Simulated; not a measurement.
# What PBE and CCSD(T) cost for CH6BFO2Si

CH6BFO2Si (SMILES OCB(F)O[SiH3]) has 12 atoms, and is taken here as neutral and with spin multiplicity 1. A run at the CCSD(T)/def2-TZVPP level (281 basis functions) took 6.0 min, on 4 threads of an Arm Neoverse V1.

Neighbour distances include: Si–O 1.66 Å, C–O 1.42 Å, B–F 1.33 Å, B–O 1.34 Å. Single points, computed with an electronic-structure code. Each one ran with 4 threads of an Arm Neoverse V1.

| Method | Basis | Energy (hartree) | Correlation energy (hartree) | HOMO–LUMO gap (eV) | Dipole (D) | Wall time | Notes |
| --- | --- | --- | --- | --- | --- | --- | --- |
| PBE-D4 | def2-TZVPP (281 functions) | −606.14019 | – | 6.06 | 2.64 | 3.0 s | also forces |
| r²SCAN-D4 | def2-TZVPP (281 functions) | −606.46112 | – | 6.96 | 2.70 | 6.0 s | also forces |
| B3LYP-D4 | def2-TZVPP (281 functions) | −606.68840 | – | 8.11 | 2.74 | 6.0 s | also forces |
| PBE0-D4 | def2-TZVPP (281 functions) | −606.18368 | – | 8.63 | – | 3.5 s |  |
| ωB97X-V | def2-TZVPP (281 functions) | −606.49636 | – | 13.07 | – | 9.5 s |  |
| B2PLYP | def2-TZVPP (281 functions) | −606.31300 | – | – | – | 7.0 s | 10 frozen orbitals |
| MP2 | def2-QZVPP (535 functions) | −605.67578 | −1.19854 | – | – | 30 s | 10 frozen orbitals |
| CCSD(T) | def2-TZVPP (281 functions) | −605.63911 | −1.18596 | – | – | 6.0 min | 10 frozen orbitals |

On like hardware and at like settings, r²SCAN-D4/def2-TZVPP took about 2.0 times as long as PBE-D4/def2-TZVPP, and B3LYP-D4/def2-TZVPP about 2.0 times. No ratio to PBE-D4/def2-TZVPP is drawn for the other higher levels, since the runs differ in settings.

The CCSD(T)/def2-TZVPP run was launched with `dft run in.yaml --threads 4 --pin off --events-out ev --progress --plain --max-ram 10444MiB`.

Times are wall-clock times, each measured once on a host shared with other jobs, which makes it rough. The times of the program are those of a development build of December 2026. Unless noted, its times include a search for a lower state from other starts. Results belong to these settings; their convergence is not shown here.
